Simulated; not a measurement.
MgZn5S6 at 3 levels of theory: results, times and hardware

The system is a crystal of composition MgZn5S6. A run at the r²SCAN level (12 atoms, 6×6×4 k mesh) took 71 s, on 4 threads of an Intel Xeon Platinum 8488C (Sapphire Rapids). Every run below took under five minutes.

Cell: 12 atoms, space group P31m, edges of 6.719, 6.719 and 6.341 Å, angles of 90°, 90° and 120°, 20.66 Å³ per atom. Single points with forces and stress, computed with an electronic-structure code. Settings: no spin polarisation. Hardware for each run: 4 threads of an Intel Xeon Platinum 8488C (Sapphire Rapids).

Method  Basis        k mesh  Gap (eV)  Pressure (GPa)  Largest force (eV/Å)  Wall time  Notes
LDA     PAW, 420 eV  6×6×4   1.99      −5.4            0.175                 47 s       also bands on a path, DOS, populations and fields on a grid
PBE     PAW, 420 eV  3×3×4   2.25      0.0             0.005                 2.7 s
r²SCAN  PAW, 500 eV  6×6×4   2.81      −2.0            0.050                 71 s       also bands on a path, DOS, populations and fields on a grid

No ratio to PBE is drawn for r²SCAN, since the runs differ in settings.

The r²SCAN run was launched with:
    dft run input.yaml --threads 4 --pin off --max-ram 8192MiB --backend cpu --events-out ev --progress --plain --runs-dir out

Each time is the wall time of a single run on a host shared with other jobs, which makes it rough. The program was a development build of December 2026, and later builds may differ in speed. Gaps are read on the k mesh, which can miss the band edges. Results belong to these settings; their convergence is not shown here.
